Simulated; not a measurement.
# How long does r²SCAN take for BaAl2?

The system is a crystal of composition BaAl2. A run at the r²SCAN level (3 atoms, 12×12×10 k mesh) finished in 1.9 min, on 1 thread of an Arm Neoverse N1.

Cell: 3 atoms, space group P6/mmm, edges of 4.579, 4.579 and 5.196 Å, angles of 90°, 90° and 120°, 31.45 Å³ per atom. Single points with forces, stress, bands on a path, DOS, Bader charges, populations and fields on a grid, computed with an electronic-structure code. Settings: a 12×12×10 k mesh; no spin polarisation. Each run used 1 thread of an Arm Neoverse N1.
- LDA (plane waves to 420 eV with PAW): 62 s; no gap, pressure −2.4 GPa
- PBE (plane waves to 420 eV with PAW): 64 s; no gap, pressure 0.0 GPa
- r²SCAN (plane waves to 500 eV with PAW): 1.9 min; no gap, pressure 0.2 GPa

No ratio to PBE is drawn for r²SCAN, since the runs differ in settings.

The r²SCAN run was launched with `dft run input.yaml --threads 1 --pin off --max-ram 2048MiB --backend cpu --events-out ev --progress --plain --runs-dir out`.

Times are wall-clock times, each measured once on a shared host, where other jobs can slow it. The program was a development build of December 2026, and later builds may differ in speed. The results hold for the settings shown, and need not be converged.
